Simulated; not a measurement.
# Timings for Zn47O49: PBEsol and HSE06

The system is a supercell of composition Zn47O49 with a charge of −1 per cell. A run at the HSE06 level (96 atoms, 1×1×1 shifted k mesh) took 76 s, on one NVIDIA GB200 GPU and 8 threads of an Arm Neoverse V2. Every run below took under five minutes.

Cell: 96 atoms, edges of 9.690, 11.189 and 10.429 Å, angles of 90°, 11.78 Å³ per atom. Single point with forces, populations and analysis of states, run with an electronic-structure code. Settings: plane waves to 420 eV with PAW; a 1×1×1 shifted k mesh; spin-polarised; symmetry off. HSE06 took 76 s on one NVIDIA GB200 GPU and 8 threads of an Arm Neoverse V2. Result: gap 2.82 eV, largest force 0.192 eV/Å, net moment 3.00 μB.

Starting cell: 96 atoms, edges of 9.690, 11.189 and 10.429 Å, angles of 90°, 11.78 Å³ per atom. Its atoms' positions may differ from those above. Relaxation of the atoms, computed with an electronic-structure code. Further output: populations. Settings: plane waves to 420 eV with PAW; a 1×1×1 shifted k mesh; spin-polarised; symmetry off. PBEsol took 6.9 s on one NVIDIA GB200 GPU and 8 threads of an Arm Neoverse V2. Result: gap 1.46 eV, net moment 3.00 μB.

The HSE06 run was launched with `dft run in.yaml --threads 8 --pin off --max-ram 118750MiB --runs-dir r --events-out ev --progress --plain --backend cuda --devices 0, --max-vram 170GiB`.

Each time is the wall time of a single run on a host shared with other jobs, which makes it rough. Other jobs may have used the GPU too. The times of the program are those of a development build of December 2026. With spin, its times can include a search for a lower state. Gaps lie between the cell's highest filled and lowest empty level on the k mesh. Results belong to these settings; their convergence is not shown here.
